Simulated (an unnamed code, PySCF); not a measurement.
# The cost of calculations on TlH2

TlH2 has 3 atoms, and is taken here with a charge of +1 and with spin multiplicity 1. A run at the CCSD(T)/def2-TZVPP level (78 basis functions) finished in 0.75 s in the unnamed code, on 4 threads of an Intel Xeon at 2.8 GHz, building on an earlier run.

Neighbour distances: Tl–H 1.80 Å. Single points, computed with the unnamed code. Settings: core potential. Each run used 4 threads of an Intel Xeon at 2.8 GHz.

| Method | Basis | Energy (hartree) | Correlation energy (hartree) | HOMO–LUMO gap (eV) | Wall time | Notes |
| --- | --- | --- | --- | --- | --- | --- |
| PBE-D4 | def2-TZVP (62 functions) | −173.38950 | – | 2.99 | 0.25 s | no search from other starts; started from an earlier run |
| r²SCAN-D4 | def2-TZVP (62 functions) | −173.43292 | – | 3.40 | 0.50 s | no search from other starts; started from an earlier run |
| PBE0-D4 | def2-TZVP (62 functions) | −173.35225 | – | 4.86 | 0.30 s |  |
| CCSD(T) | def2-TZVPP (78 functions) | −172.70042 | −0.36409 | – | 0.75 s | 4 frozen orbitals; no search from other starts; started from an earlier run |

No ratio to PBE-D4/def2-TZVP is drawn for r²SCAN-D4/def2-TZVP, PBE0-D4/def2-TZVP or CCSD(T)/def2-TZVPP, because of different settings or a start from an earlier run.

Another geometry was used too. Neighbour distances: Tl–H 1.69 Å. Single points with forces, computed with PySCF 2.14.0. Settings: Tl def2-SVP with ECP60, H def2-SVP (36 functions); density fitting; started from an earlier run. Hardware for each run: 2 threads of an Arm Neoverse V2.

| Method | Energy (hartree) | HOMO–LUMO gap (eV) |
| --- | --- | --- |
| BP86 | −173.54247 | 6.18 |
| M06-L | −173.50943 | 6.90 |
| CAM-B3LYP | −173.35241 | 10.21 |

No ratio to BP86 is drawn for M06-L or CAM-B3LYP, because of a start from an earlier run.

The CCSD(T)/def2-TZVPP run was launched with `dft run in.yaml --threads 4 --pin off --events-out ev --progress --plain --max-ram 3916MiB`.

Times are wall-clock times, each measured once on a host shared with other jobs, which makes it rough. The unnamed code was a development build of December 2026, and later builds may differ in speed. Unless noted, its times include a search for a lower state from other starts. The results hold for the settings shown, and need not be converged.
